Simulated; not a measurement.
# How long does CCSD(T) take for Si2SbH2Cl?

Si2SbH2Cl (SMILES Cl[SiH2][Si]#[Sb]) has 6 atoms, and is taken here as neutral and with spin multiplicity 1. A run at the CCSD(T)/def2-SVP level (90 basis functions) took 19 s, on 1 thread of an AMD EPYC (Zen 3). Every run below took under a minute.

Neighbour distances: Si–Sb 2.29 Å, Si–Cl 2.10 Å, Si–Si 2.35 Å, Si–H 1.50 Å. Single points, computed with an electronic-structure code. Settings: core potential. Each one ran with 1 thread of an AMD EPYC (Zen 3).
- PBE0 (def2-TZVPD, 206 functions; also forces): 34 s; energy −1280.30115 hartree, HOMO–LUMO gap 3.50 eV, dipole 1.19 D
- MP2 (def2-TZVPP, 204 functions; 19 frozen orbitals): 27 s; energy −1278.59320 hartree, correlation energy −0.76903 hartree
- CCSD(T) (def2-SVP, 90 functions; 19 frozen orbitals): 19 s; energy −1277.95404 hartree, correlation energy −0.49929 hartree

No ratio to PBE0/def2-TZVPD is drawn for MP2/def2-TZVPP or CCSD(T)/def2-SVP, since the runs differ in settings.

Another geometry was used too. Neighbour distances: Si–Sb 2.33 Å, Si–Cl 2.07 Å, Si–Si 2.26 Å, Si–H 1.47 Å. Single point, run with an electronic-structure code. Settings: def2-SVP (90 functions); no search from other starts; core potential. r²SCAN-D4 took 5.4 s on 1 thread of an AMD EPYC (Zen 3). Result: energy −1280.33522 hartree, HOMO–LUMO gap 2.33 eV.

The CCSD(T)/def2-SVP run was launched with `dft run input.yaml --threads 1 --pin off --max-ram 2610MiB --events-out events.jsonl --progress --plain --runs-dir runs`.

Each time is the wall time of a single run on a host shared with other jobs, which makes it rough. The program was a development build of December 2026, and later builds may differ in speed. Unless noted, its times include a search for a lower state from other starts. Results belong to these settings; their convergence is not shown here.
